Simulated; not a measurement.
# As3S3 at 9 levels of theory: results, times and hardware

As3S3 has 6 atoms, and is taken here as neutral and with spin multiplicity 2. A run at the RPA@PBE/def2-TZVP level (255 basis functions) took 17 s, on 4 threads of an Arm Neoverse V1, building on an earlier run. Every run below took under a minute.

Neighbour distances: As–As 2.46 Å, As–S 2.22 to 2.26 Å. Single points, computed with an electronic-structure code. Settings: unrestricted; no search from other starts. Each one ran with 4 threads of an Arm Neoverse V1.

| Method | Basis | Energy (hartree) | Correlation energy (hartree) | Dipole (D) | Wall time | Notes |
| --- | --- | --- | --- | --- | --- | --- |
| PBE-D4 | def2-TZVP (255 functions) | −7900.90803 | – | – | 10 s | started from an earlier run |
| B97M-V | def2-TZVP (255 functions) | −7900.83215 | – | – | 36 s | started from an earlier run |
| r²SCAN-D4 | def2-TZVP (255 functions) | −7902.28683 | – | 0.76 | 27 s | started from an earlier run; also forces |
| HF | 6-31G (120 functions) | −7894.04311 | – | – | 4.0 s |  |
| B3LYP-D4 | 6-31G (120 functions) | −7901.28044 | – | – | 6.5 s |  |
| PBE0-D4 | def2-TZVP (255 functions) | −7901.17308 | – | – | 22 s | started from an earlier run |
| PBE-QIDH | def2-TZVP (255 functions) | −7899.91949 | – | – | 31 s | 42 frozen orbitals; started from an earlier run |
| MP2 | def2-TZVP (255 functions) | −7896.61272 | −1.27164 | – | 25 s | 42 frozen orbitals; started from an earlier run |
| RPA@PBE | def2-TZVP (255 functions) | −7897.17469 | −1.95586 | – | 17 s | 42 frozen orbitals; started from an earlier run |

On like hardware and at like settings, B3LYP-D4/6-31G took about 1.6 times as long as HF/6-31G. No ratio to HF/6-31G is drawn for the other higher levels, since the runs differ in settings.

The RPA@PBE/def2-TZVP run was launched with `dft run in.yaml --threads 4 --pin off --events-out ev --progress --plain --max-ram 4787MiB`.

Times are wall-clock times, each measured once on a shared host, where other jobs can slow it. The times of the program are those of a development build of December 2026. The results hold for the settings shown, and need not be converged.
